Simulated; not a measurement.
# C3H9Cl3InP: results and run times by method

C3H9Cl3InP has 17 atoms, and is taken here with a charge of +1 and with spin multiplicity 2. A run at the PBE0-D4/def2-TZVP level (345 basis functions) took 1.7 min, on 4 threads of an Intel Xeon at 2.5 GHz. Every run below took under five minutes.

Neighbour distances: In–Cl 2.36 to 2.37 Å, In–P 2.58 Å, C–P 1.82 Å, C–H 1.10 Å. Single points, computed with an electronic-structure code. Settings: def2-TZVP (345 functions); unrestricted; no search from other starts; core potential. Each run used 4 threads of an Intel Xeon at 2.5 GHz.

| Method | Energy (hartree) | Wall time | Notes |
| --- | --- | --- | --- |
| PBE-D4 | −2030.92130 | 45 s | started from an earlier run |
| B97M-V | −2031.35458 | 2.0 min | started from an earlier run |
| PBE0-D4 | −2031.07032 | 1.7 min |  |

No ratio to PBE-D4 is drawn for B97M-V or PBE0-D4, because of different settings or a start from an earlier run.

The PBE0-D4 run was launched with `dft run in.yaml --threads 4 --pin off --events-out ev --progress --plain --max-ram 4787MiB`.

Each time is the wall time of a single run on a host shared with other jobs, which makes it rough. The times of the program are those of a development build of December 2026. Results belong to these settings; their convergence is not shown here.
